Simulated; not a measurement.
C2H6Ga at 11 levels of theory: results, times and hardware

C2H6Ga has 9 atoms, and is taken here with a charge of −1 and with spin multiplicity 1. A run at the CCSD(T)/def2-TZVP level (146 basis functions) finished in 37 s, on 1 thread of an Intel Xeon Platinum 8259CL (Cascade Lake).

Neighbour distances: Ga–C 2.11 Å, C–H 1.11 Å. Single points, run with an electronic-structure code. Settings: def2-TZVP (146 functions). Hardware for each run: 1 thread of an Intel Xeon Platinum 8259CL (Cascade Lake).

Method   Energy (hartree)  Correlation energy (hartree)  Wall time  Notes
BLYP     −2004.71361       –                             3.3 s
PBE      −2004.28247       –                             3.3 s
r²SCAN   −2004.62755       –                             6.0 s
HF       −2002.46356       –                             1.8 s
B3LYP    −2004.75616       –                             4.5 s
PBE0-D4  −2004.34036       –                             4.8 s
ωB97M-V  −2004.53133       –                             14 s
B2PLYP   −2004.24055       –                             8.4 s      11 frozen orbitals
MP2      −2003.05078       −0.58720                      4.8 s      11 frozen orbitals
RPA@PBE  −2003.38806       −0.97016                      7.5 s      11 frozen orbitals
CCSD(T)  −2003.10838       −0.64479                      37 s       11 frozen orbitals

On like hardware and at like settings, ωB97M-V took about 4.2 times as long as PBE, B2PLYP about 2.5 times and MP2 about 1.5 times. No ratio to PBE is drawn for RPA@PBE or CCSD(T), because of different settings or searches for a lower state. MP2 gives 91 % of the correlation energy of CCSD(T).

The CCSD(T) run was launched with:
    dft run in.yaml --threads 1 --pin off --max-ram 3480MiB --events-out events.jsonl --progress --plain --runs-dir runs

Each time is the wall time of a single run on a host shared with other jobs, which makes it rough. The times of the program are those of a development build of December 2026. Unless noted, its times include a search for a lower state from other starts. The results hold for the settings shown, and need not be converged.
